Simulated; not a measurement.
# C4H5F3S at 2 levels of theory: results, times and hardware

C4H5F3S (SMILES FC(F)C1C(F)C1S) has 13 atoms, and is taken here as neutral and with spin multiplicity 1. A run at the r²SCAN-D4/def2-SVP level (141 basis functions) needed 1.9 s, on 4 threads of an Arm Neoverse V1.

Neighbour distances include: C–S 1.79 Å, C–F 1.35 to 1.36 Å, C–C 1.49 to 1.51 Å, S–H 1.33 Å. Single points, run with an electronic-structure code. Hardware for each run: 4 threads of an Arm Neoverse V1.

| Method | Basis | Energy (hartree) | Wall time | Notes |
| --- | --- | --- | --- | --- |
| r²SCAN-D4 | def2-SVP (141 functions) | −852.39632 | 1.9 s | no search from other starts |
| HF | STO-3G (49 functions) | −839.77646 | 0.20 s |  |

No cost ratio is given, since the runs differ in settings.

The r²SCAN-D4/def2-SVP run was launched with `dft run input.yaml --threads 4 --pin off --max-ram 7830MiB --events-out events.jsonl --progress --plain --runs-dir runs`.

Each time is the wall time of a single run on a shared host, where other jobs can slow it. The program was a development build of December 2026, and later builds may differ in speed. Unless noted, its times include a search for a lower state from other starts. Results belong to these settings; their convergence is not shown here.
